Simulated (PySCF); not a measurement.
# The cost of calculations on SiH3S

SiH3S has 5 atoms, and is taken here with a charge of −1 and with spin multiplicity 3, which need not be its ground state. A run at the CCSD(T)/ma-def2-TZVP level (100 basis functions) finished in 90 s in PySCF, on 1 thread of an Intel Xeon Platinum 8259CL (Cascade Lake). Every run below took under five minutes.

Neighbour distances: Si–S 2.15 Å, S–H 1.35 Å, Si–H 1.49 to 1.50 Å. Single points, computed with PySCF 2.14.0 (with in-house routines). Settings: ma-def2-TZVP (100 functions); unrestricted. Hardware for each run: 1 thread of an Intel Xeon Platinum 8259CL (Cascade Lake).
- HF (density fitting): 1.2 s; energy −688.17488 hartree
- PBE0-D3(BJ) (density fitting): 3.8 s; energy −689.20075 hartree
- MP2 (10 frozen orbitals): 3.9 s; energy −688.46057 hartree, correlation energy −0.28567 hartree
- CCSD(T) (10 frozen orbitals): 90 s; energy −688.51571 hartree, correlation energy −0.34081 hartree

With matching settings and hardware, CCSD(T) took about 23 times as long as MP2. The highest filled level lies above zero in at least one run, where the extra charge is then held only by the finite basis. MP2 gives 84 % of the correlation energy of CCSD(T). The T1 diagnostic reaches 0.050, so coupled cluster is less dependable here than usual.

Times are wall-clock times, each measured once on a host shared with other jobs, which makes it rough. The results hold for the settings shown, and need not be converged.
